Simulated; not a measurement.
# Timings for Ga7: PBE and r²SCAN

Ga7 has 7 atoms, and is taken here with a charge of −1 and with spin multiplicity 3, which need not be its ground state. A run at the r²SCAN-D4/def2-SVP level (224 basis functions) took 26 s, on 4 threads of an AMD EPYC 7R43 (Zen 3), building on an earlier run. Every run below took under a minute.

Neighbour distances: Ga–Ga 2.44 to 2.95 Å. Single points, computed with an electronic-structure code. Settings: def2-SVP (224 functions); unrestricted; no search from other starts. Each one ran with 4 threads of an AMD EPYC 7R43 (Zen 3).

| Method | Energy (hartree) | Wall time | Notes |
| --- | --- | --- | --- |
| PBE-D4 | −13470.47000 | 10 s |  |
| r²SCAN-D4 | −13472.42017 | 26 s | started from an earlier run |

No ratio is drawn from the two times, since the runs differ in settings. The highest filled level lies above zero in at least one run, where the extra charge is then held only by the finite basis.

The r²SCAN-D4 run was launched with `dft run in.yaml --threads 4 --pin off --events-out ev --progress --plain --max-ram 4787MiB`.

Each time is the wall time of a single run on a shared host, where other jobs can slow it. The times of the program are those of a development build of December 2026. Results belong to these settings; their convergence is not shown here.
